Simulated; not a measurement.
# The cost of calculations on AlHS2O

AlHS2O (SMILES [OH][Al]1[S][S]1) has 5 atoms, and is taken here as neutral and with spin multiplicity 1. A run at the CCSD(T)/def2-TZVP level (148 basis functions) needed 54 s, on 1 thread of an Intel Xeon at 2.5 GHz (Skylake/Cascade Lake). Every run below took under a minute.

Neighbour distances: S–S 2.25 Å, Al–S 2.13 to 2.14 Å, Al–O 1.68 Å, O–H 0.96 Å. Single points, computed with an electronic-structure code. Each run used 1 thread of an Intel Xeon at 2.5 GHz (Skylake/Cascade Lake).
- PBE0 (def2-TZVPD, 184 functions; also forces): 21 s; energy −1114.34248 hartree, HOMO–LUMO gap 4.35 eV, dipole 3.48 D
- CCSD(T) (def2-TZVP, 148 functions; 16 frozen orbitals): 54 s; energy −1113.29381 hartree, correlation energy −0.69953 hartree

No ratio is drawn from the two times, since the runs differ in settings.

Another geometry was used too. Neighbour distances: S–S 2.28 Å, Al–S 2.18 Å, Al–O 1.62 Å, O–H 0.95 Å. Single point, run with an electronic-structure code. Settings: def2-SVP (73 functions); no search from other starts. r²SCAN-D4 took 3.3 s on 1 thread of an Intel Xeon at 2.5 GHz (Skylake/Cascade Lake). Result: energy −1114.23540 hartree.

The CCSD(T)/def2-TZVP run was launched with `dft run input.yaml --threads 1 --pin off --max-ram 2610MiB --events-out events.jsonl --progress --plain --runs-dir runs`.

Times are wall-clock times, each measured once on a shared host, where other jobs can slow it. The times of the program are those of a development build of December 2026. Unless noted, its times include a search for a lower state from other starts. Results belong to these settings; their convergence is not shown here.
